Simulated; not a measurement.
# What PBEsol and HSE06 cost for In7GaAs8

The system is a periodic cell of composition In7GaAs8. A run at the HSE06 level (64 atoms, 1×1×1 shifted k mesh) finished in 77 s, on one NVIDIA GB300 GPU and 8 threads of an Arm Neoverse V2. Every run below took under five minutes.

Cell: 64 atoms, edges of 12.065 Å, angles of 90°, 27.44 Å³ per atom. Single point with forces, populations and analysis of states, run with an electronic-structure code. Settings: plane waves to 420 eV with PAW; a 1×1×1 shifted k mesh; no spin polarisation; symmetry off. HSE06 took 77 s on one NVIDIA GB300 GPU and 8 threads of an Arm Neoverse V2. Result: largest force 0.048 eV/Å.

At one k point in this cell, the results of HSE06 may be off.

Starting cell: 64 atoms, space group P1, edges of 12.072 Å, angles of 90°, 27.49 Å³ per atom. Relaxation of the atoms and part of the cell, run with an electronic-structure code. Further output: populations. Settings: plane waves to 420 eV with PAW; a 1×1×1 shifted k mesh; no spin polarisation; symmetry off. PBEsol took 10 s on one NVIDIA GB300 GPU and 8 threads of an Arm Neoverse V2. Result: relaxed volume 27.44 Å³/atom, gap 1.05 eV.

The HSE06 run was launched with `dft run in.yaml --threads 8 --pin off --max-ram 118750MiB --runs-dir r --events-out ev --progress --plain --backend cuda --devices 0,`.

Times are wall-clock times, each measured once on a host shared with other jobs, which makes it rough. Other jobs may have used the GPU too. The times of the program are those of a development build of December 2026. Gaps are read on the k mesh, which can miss the band edges. The results hold for the settings shown, and need not be converged.
